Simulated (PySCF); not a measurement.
What PBE and CCSD(T) cost for AlGeH7O

AlGeH7O has 10 atoms, and is taken here as neutral and with spin multiplicity 1. A run at the CCSD(T)/def2-TZVPP level (219 basis functions) took 4.3 min in PySCF, on 4 threads of an AMD EPYC 9R45 (Zen 5).

Neighbour distances include: Ge–O 1.84 Å, Al–O 1.95 Å, Ge–H 1.52 to 1.54 Å, Al–H 1.60 to 1.62 Å. Single points, run with PySCF 2.14.0. Settings: def2-TZVPP (219 functions); density fitting. Each one ran with 2 threads of an AMD EPYC 9R45 (Zen 5).

Method     Energy (hartree)  HOMO–LUMO gap (eV)  Dipole (D)  Wall time  Notes
PBE-D4     −2398.36455       4.11                5.08        8.1 s
SVWN5      −2394.10889       3.90                5.08        6.3 s
r²SCAN-D4  −2398.83818       4.78                5.20        13 s
B3LYP-D4   −2399.00633       5.79                5.22        5.7 s
PBE0-D4    −2398.45186       6.24                5.21        5.4 s
ωB97M-V    −2398.73516       10.20               5.30        36 s
PBE-QIDH   −2397.97555       –                   –           6.0 s      20 frozen orbitals

At the same numerical settings on the same kind of machine, r²SCAN-D4 took about 1.6 times as long as PBE-D4, ωB97M-V about 4.4 times and PBE-QIDH about 0.74 times. A ratio under one can come from fewer iterations or a quieter host.

Another geometry was used too. Neighbour distances include: Ge–O 1.84 Å, Al–O 1.95 Å, Ge–H 1.52 to 1.54 Å, Al–H 1.60 to 1.61 Å. Single points, computed with PySCF 2.14.0. Settings: def2-TZVPP (219 functions); density fitting. Each run used 4 threads of an AMD EPYC 9R45 (Zen 5).

Method   Energy (hartree)  Correlation energy (hartree)  Wall time  Notes
MP2      −2396.89457       −0.61251                      1.4 s      15 frozen orbitals
CCSD(T)  −2396.95241       −0.67036                      4.3 min    15 frozen orbitals

No ratio is drawn from the two times, because of a very short run. MP2 gives 91 % of the correlation energy of CCSD(T).

The CCSD(T) run was launched with:
    python input.py

Times are wall-clock times, each measured once on a host shared with other jobs, which makes it rough. Results belong to these settings; their convergence is not shown here.
